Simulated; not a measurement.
# Timings for Ca32SiF63: PBEsol and HSE06

The system is a supercell of composition Ca32SiF63 with a charge of −2 per cell. A run at the HSE06 level (96 atoms, 1×1×1 shifted k mesh) took 62 s, on one NVIDIA GB200 GPU and 8 threads of an Arm Neoverse V2. Every run below took under five minutes.

Cell: 96 atoms, edges of 10.843 Å, angles of 90°, 13.28 Å³ per atom. Single point with forces, populations and analysis of states, run with an electronic-structure code. Settings: plane waves to 420 eV with PAW; a 1×1×1 shifted k mesh; spin-polarised; symmetry off. HSE06 took 62 s on one NVIDIA GB200 GPU and 8 threads of an Arm Neoverse V2. Result: gap 1.84 eV, largest force 0.078 eV/Å, net moment 1.00 μB.

Starting cell: 96 atoms, edges of 10.843 Å, angles of 90°, 13.28 Å³ per atom. Its atoms' positions may differ from those above. Relaxation of the atoms, computed with an electronic-structure code. Further output: populations. Settings: plane waves to 420 eV with PAW; a 1×1×1 shifted k mesh; spin-polarised; symmetry off. PBEsol took 33 s on one NVIDIA GB200 GPU and 8 threads of an Arm Neoverse V2. Result: gap 0.77 eV, net moment 1.00 μB.

The HSE06 run was launched with `dft run in.yaml --threads 8 --pin off --max-ram 118750MiB --runs-dir r --events-out ev --progress --plain --backend cuda --devices 0, --max-vram 170GiB`.

Each time is the wall time of a single run on a host shared with other jobs, which makes it rough. Other jobs may have used the GPU too. The times of the program are those of a development build of December 2026. With spin, its times can include a search for a lower state. Gaps lie between the cell's highest filled and lowest empty level on the k mesh. Results belong to these settings; their convergence is not shown here.
